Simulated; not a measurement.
# NHSOF at 2 levels of theory: results, times and hardware

NHSOF (SMILES [N-2][S+](O)F) has 5 atoms, and is taken here with a charge of −1 and with spin multiplicity 1. A run at the r²SCAN-D4/def2-SVPD level (101 basis functions) needed 4.5 s, on 1 thread of an AMD EPYC (Zen 3). Every run below took under ten seconds.

Neighbour distances: S–F 2.01 Å, S–O 1.82 Å, N–S 1.44 Å, O–H 0.96 Å. Single points, run with an electronic-structure code. Each run used 1 thread of an AMD EPYC (Zen 3).

| Method | Basis | Energy (hartree) | Wall time | Notes |
| --- | --- | --- | --- | --- |
| r²SCAN-D4 | def2-SVPD (101 functions) | −628.18781 | 4.5 s | no search from other starts |
| HF | STO-3G (25 functions) | −618.88926 | 0.33 s |  |

No ratio is drawn from the two times, since the runs differ in settings.

The r²SCAN-D4/def2-SVPD run was launched with `dft run input.yaml --threads 1 --pin off --max-ram 2610MiB --events-out events.jsonl --progress --plain --runs-dir runs`.

Times are wall-clock times, each measured once on a shared host, where other jobs can slow it. The times of the program are those of a development build of December 2026. Unless noted, its times include a search for a lower state from other starts. The results hold for the settings shown, and need not be converged.
